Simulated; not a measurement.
# Timings for AsN: PBE, CCSD(T) and more

AsN has 2 atoms, and is taken here with a charge of +1 and with spin multiplicity 6, which need not be its ground state. A run at the CCSD(T)/def2-QZVPP level (146 basis functions) took 20 s, on 1 thread of an Arm Neoverse V2. Every run below took under a minute.

Neighbour distances: As–N 1.93 Å. Single points, run with an electronic-structure code. Settings: def2-QZVPP (146 functions). Each one ran with 1 thread of an Arm Neoverse V2.

| Method | Energy (hartree) | Correlation energy (hartree) | Wall time | Notes |
| --- | --- | --- | --- | --- |
| BLYP | −2290.14725 | – | 2.6 s | unrestricted |
| PBE | −2289.70264 | – | 2.4 s | unrestricted |
| B97M-V | −2289.68016 | – | 9.5 s | unrestricted |
| r²SCAN | −2290.06925 | – | 6.5 s | unrestricted |
| HF | −2288.27668 | – | 2.4 s | unrestricted |
| B3LYP | −2290.14211 | – | 3.4 s | unrestricted |
| PBE0 | −2289.77339 | – | 3.5 s | unrestricted |
| ωB97M-V | −2289.96845 | – | 11 s | unrestricted |
| B2PLYP | −2289.65931 | – | 6.5 s | 15 frozen orbitals; unrestricted |
| CCSD(T) | −2288.48827 | −0.21822 | 20 s | 15 frozen orbitals; restricted open-shell |

No ratio to PBE is drawn for the higher levels, because of different settings or searches for a lower state.

The CCSD(T) run was launched with `dft run in.yaml --threads 1 --pin off --events-out ev --progress --plain --max-ram 2393MiB`.

Each time is the wall time of a single run on a host shared with other jobs, which makes it rough. The times of the program are those of a development build of December 2026. Unless noted, its times include a search for a lower state from other starts. Results belong to these settings; their convergence is not shown here.
